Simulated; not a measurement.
# How long does r²SCAN take for C2H9BSSi?

C2H9BSSi (SMILES B[SiH](C)CS) has 14 atoms, and is taken here as neutral and with spin multiplicity 1. A run at the r²SCAN-D4/def2-SVP level (123 basis functions) took 1.2 s, on 2 threads of an Intel Xeon 6975P-C (Granite Rapids). Every run below took under five minutes.

Neighbour distances at the start include: C–S 1.80 Å, Si–C 1.84 to 1.85 Å, B–Si 1.88 Å, S–H 1.42 Å. Geometry optimisations, run with an electronic-structure code.

| Method | Basis | Energy (hartree) | Dipole (D) | Wall time | Hardware | Notes |
| --- | --- | --- | --- | --- | --- | --- |
| PBE-D4 | def2-SVP (123 functions) | −793.37352 | 3.12 | 66 s | 4 threads, Arm Neoverse V1 |  |
| B3LYP | STO-3G (42 functions) | −785.14060 | 0.86 | 96 s | 1 thread, Arm Neoverse V1 | no search from other starts |

No ratio is drawn from the two times, since the runs differ in hardware and settings.

Another geometry was used too. Neighbour distances include: C–S 1.83 Å, Si–C 1.91 to 1.93 Å, B–Si 1.96 Å, S–H 1.33 Å. Single point, run with an electronic-structure code. Settings: def2-SVP (123 functions); no search from other starts. r²SCAN-D4 took 1.2 s on 2 threads of an Intel Xeon 6975P-C (Granite Rapids). Result: energy −793.70413 hartree, HOMO–LUMO gap 2.14 eV.

The r²SCAN-D4/def2-SVP run was launched with `dft run input.yaml --threads 2 --pin off --max-ram 5220MiB --events-out events.jsonl --progress --plain --runs-dir runs`.

Times are wall-clock times, each measured once on a host shared with other jobs, which makes it rough. The times of the program are those of a development build of December 2026. Unless noted, its times include a search for a lower state from other starts. Results belong to these settings; their convergence is not shown here.
